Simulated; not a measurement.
# C2H6B2O: results and run times by method

C2H6B2O (SMILES BC1OC1B) has 11 atoms, and is taken here as neutral and with spin multiplicity 1. A run at the CCSD(T)/def2-SVP level (100 basis functions) needed 5.4 s, on 2 threads of an Arm Neoverse V2. Every run below took under ten seconds.

Neighbour distances include: C–O 1.41 Å, C–C 1.54 Å, B–C 1.54 Å, C–H 1.10 Å. Single points, run with an electronic-structure code. Each run used 2 threads of an Arm Neoverse V2.
- MP2 (def2-TZVPP, 239 functions; 5 frozen orbitals): 3.3 s; energy −204.20846 hartree, correlation energy −0.76562 hartree
- CCSD(T) (def2-SVP, 100 functions; 5 frozen orbitals): 5.4 s; energy −203.89832 hartree, correlation energy −0.69046 hartree

No cost ratio is given, since the runs differ in settings.

Another geometry was used too. Neighbour distances include: C–O 1.40 Å, C–C 1.52 Å, B–C 1.55 Å, C–H 1.09 Å. Single point, computed with an electronic-structure code. Settings: def2-SVP (100 functions); no search from other starts. r²SCAN-D4 took 1.4 s on 2 threads of an Arm Neoverse V2. Result: energy −204.35772 hartree, HOMO–LUMO gap 4.03 eV.

The CCSD(T)/def2-SVP run was launched with `dft run input.yaml --threads 2 --pin off --max-ram 5220MiB --events-out events.jsonl --progress --plain --runs-dir runs`.

Each time is the wall time of a single run on a shared host, where other jobs can slow it. The times of the program are those of a development build of December 2026. Unless noted, its times include a search for a lower state from other starts. The results hold for the settings shown, and need not be converged.
